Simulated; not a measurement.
# In3AlSb4 at 3 levels of theory: results, times and hardware

The system is a crystal of composition In3AlSb4. A run at the HSE06 level (8 atoms, 4×4×4 k mesh) took 14 min, on 4 threads of an Arm Neoverse N1.

Cell: 8 atoms, space group R3m, edges of 15.149 Å, angles of 17.3°, 33.71 Å³ per atom. Single points with forces, stress and bands on a path, run with an electronic-structure code. Settings: no spin polarisation. Each run used 4 threads of an Arm Neoverse N1.

| Method | Basis | k mesh | Gap (eV) | Pressure (GPa) | Largest force (eV/Å) | Wall time | Notes |
| --- | --- | --- | --- | --- | --- | --- | --- |
| PBE | PAW, 420 eV | 6×6×6 | none | 1.4 | 0.057 | 52 s |  |
| r²SCAN | PAW, 500 eV | 6×6×6 | 0.40 | 0.0 | 0.001 | 58 s |  |
| HSE06 | PAW, 420 eV | 4×4×4 | 0.66 | −0.1 | 0.012 | 14 min | also fields on a grid |

No ratio to PBE is drawn for r²SCAN or HSE06, since the runs differ in settings.

Starting cell: 8 atoms, space group R3m, edges of 15.312 Å, angles of 17.4°, 34.85 Å³ per atom. Relaxation of cell and atoms, computed with an electronic-structure code. Further output: fields on a grid. Settings: plane waves to 500 eV with PAW; a 6×6×6 k mesh; no spin polarisation. r²SCAN took 5.7 min on 4 threads of an Arm Neoverse N1. Result: relaxed volume 33.71 Å³/atom, gap 0.40 eV.

The HSE06 run was launched with `dft run input.yaml --threads 4 --pin off --max-ram 6451MiB --backend cpu --events-out ev --progress --plain --runs-dir out`.

Each time is the wall time of a single run on a host shared with other jobs, which makes it rough. The program was a development build of December 2026, and later builds may differ in speed. Gaps are read on the k mesh, which can miss the band edges. The results hold for the settings shown, and need not be converged.
